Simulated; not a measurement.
# What LDA and CCSD(T) cost for CH7NSSi2

CH7NSSi2 (SMILES NC(=S)[SiH2][SiH3]) has 12 atoms, and is taken here as neutral and with spin multiplicity 1. A run at the CCSD(T)/def2-TZVPP level (286 basis functions) needed 3.8 min, on 4 threads of an Arm Neoverse V1. Every run below took under five minutes.

Neighbour distances include: Si–Si 2.33 Å, C–S 1.65 Å, Si–C 1.89 Å, C–N 1.33 Å. Single points, computed with an electronic-structure code. Each one ran with 4 threads of an Arm Neoverse V1.

| Method | Basis | Energy (hartree) | Correlation energy (hartree) | HOMO–LUMO gap (eV) | Dipole (D) | Wall time | Notes |
| --- | --- | --- | --- | --- | --- | --- | --- |
| LDA | def2-TZVPP (286 functions) | −1069.77795 | – | 2.70 | – | 1.9 s |  |
| BLYP-D4 | def2-TZVPP (286 functions) | −1074.28664 | – | 2.76 | – | 3.0 s |  |
| B97M-V | def2-TZVPP (286 functions) | −1074.05307 | – | 3.17 | – | 12 s |  |
| r²SCAN-D4 | def2-TZVPP (286 functions) | −1074.17805 | – | 3.07 | 3.72 | 7.5 s | also forces |
| HSE06-D4 | def2-TZVPP (286 functions) | −1073.79647 | – | 3.99 | – | 5.5 s |  |
| LC-ωPBE | def2-TZVPP (286 functions) | −1073.94494 | – | 9.56 | – | 3.8 s |  |
| PBE0-D4 | def2-TZVPP (286 functions) | −1073.82297 | – | 4.76 | – | 4.8 s |  |
| B2PLYP | def2-TZVPP (286 functions) | −1073.85707 | – | – | – | 8.5 s | 17 frozen orbitals |
| MP2 | def2-QZVPP (534 functions) | −1072.73568 | −0.85146 | – | – | 32 s | 17 frozen orbitals |
| RPA@PBE | def2-TZVPP (286 functions) | −1073.16069 | −1.38284 | – | – | 6.5 s | 17 frozen orbitals |
| CCSD(T) | def2-TZVPP (286 functions) | −1072.74403 | −0.89322 | – | – | 3.8 min | 17 frozen orbitals |

On like hardware and at like settings, B2PLYP/def2-TZVPP took about 4.5 times as long as LDA/def2-TZVPP, RPA@PBE/def2-TZVPP about 3.4 times and CCSD(T)/def2-TZVPP about 120 times. No ratio to LDA/def2-TZVPP is drawn for r²SCAN-D4/def2-TZVPP or MP2/def2-QZVPP, since the runs differ in settings.

The CCSD(T)/def2-TZVPP run was launched with `dft run in.yaml --threads 4 --pin off --events-out ev --progress --plain --max-ram 10444MiB`.

Times are wall-clock times, each measured once on a shared host, where other jobs can slow it. The times of the program are those of a development build of December 2026. Unless noted, its times include a search for a lower state from other starts. The results hold for the settings shown, and need not be converged.
